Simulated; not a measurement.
# CH3AlF2: results and run times by method

CH3AlF2 has 7 atoms, and is taken here with a charge of +1 and with spin multiplicity 2. A run at the CCSD(T)/def2-TZVPP level (177 basis functions) finished in 7.7 min, on 2 threads of an AMD EPYC 7B13 (Zen 3). Every run below took under ten minutes.

Neighbour distances include: Al–F 1.96 Å, Al–C 1.97 Å, C–F 1.33 to 1.55 Å, Al–H 1.58 Å. Single points, computed with an electronic-structure code. Settings: unrestricted. Each run used 2 threads of an AMD EPYC 7B13 (Zen 3).

| Method | Basis | Energy (hartree) | Correlation energy (hartree) | Wall time | Notes |
| --- | --- | --- | --- | --- | --- |
| PBE-D4 | def2-TZVPP (177 functions) | −481.34950 | – | 8.5 s |  |
| r²SCAN-D4 | def2-TZVPP (177 functions) | −481.58688 | – | 19 s |  |
| B3LYP-D4 | def2-TZVPP (177 functions) | −481.74217 | – | 9.0 s |  |
| PBE0-D4 | def2-TZVPP (177 functions) | −481.35624 | – | 11 s |  |
| ωB97M-V | def2-TZVPP (177 functions) | −481.61736 | – | 27 s |  |
| B2PLYP | def2-TZVPP (177 functions) | −481.44754 | – | 15 s | 8 frozen orbitals |
| MP2 | def2-QZVPP (331 functions) | −480.90751 | −0.78801 | 48 s | 8 frozen orbitals |
| CCSD(T) | def2-TZVPP (177 functions) | −480.87797 | −0.77734 | 7.7 min | 8 frozen orbitals |

No ratio to PBE-D4/def2-TZVPP is drawn for the higher levels, because of different settings or searches for a lower state.

The CCSD(T)/def2-TZVPP run was launched with `dft run in.yaml --threads 2 --pin off --events-out ev --progress --plain --max-ram 4352MiB`.

Times are wall-clock times, each measured once on a host shared with other jobs, which makes it rough. The times of the program are those of a development build of December 2026. Unless noted, its times include a search for a lower state from other starts. Results belong to these settings; their convergence is not shown here.
